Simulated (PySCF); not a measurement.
# How long does PBE0 take for C2H8BGaO4?

C2H8BGaO4 (SMILES CO[B](OC)[Ga]([OH])[OH]) has 16 atoms, and is taken here as neutral and with spin multiplicity 1. An NMR calculation at the PBE0/pcSseg-1 level (200 basis functions) took 52 s in PySCF, on 1 thread of an Arm Neoverse N1. Every run below took under a minute.

Neighbour distances include: Ga–O 1.79 to 1.80 Å, Ga–B 2.09 Å, C–O 1.41 Å, B–O 1.35 Å. NMR calculations with field gradients, run with PySCF 2.14.0 (with in-house routines). Settings: density fitting. Hardware for each run: 1 thread of an Arm Neoverse N1.

| Method | Basis | Mean C shielding (ppm) | Mean H shielding (ppm) | HOMO–LUMO gap (eV) | Wall time |
| --- | --- | --- | --- | --- | --- |
| LC-ωPBE | pcSseg-0 (104 functions) | 142.3 | 29.12 | 11.56 | 34 s |
| PBE0 | pcSseg-1 (200 functions) | 130.4 | 27.66 | 6.75 | 52 s |

No ratio is drawn from the two times, since the runs differ in settings.

Each time is the wall time of a single run on a shared host, where other jobs can slow it. Results belong to these settings; their convergence is not shown here.
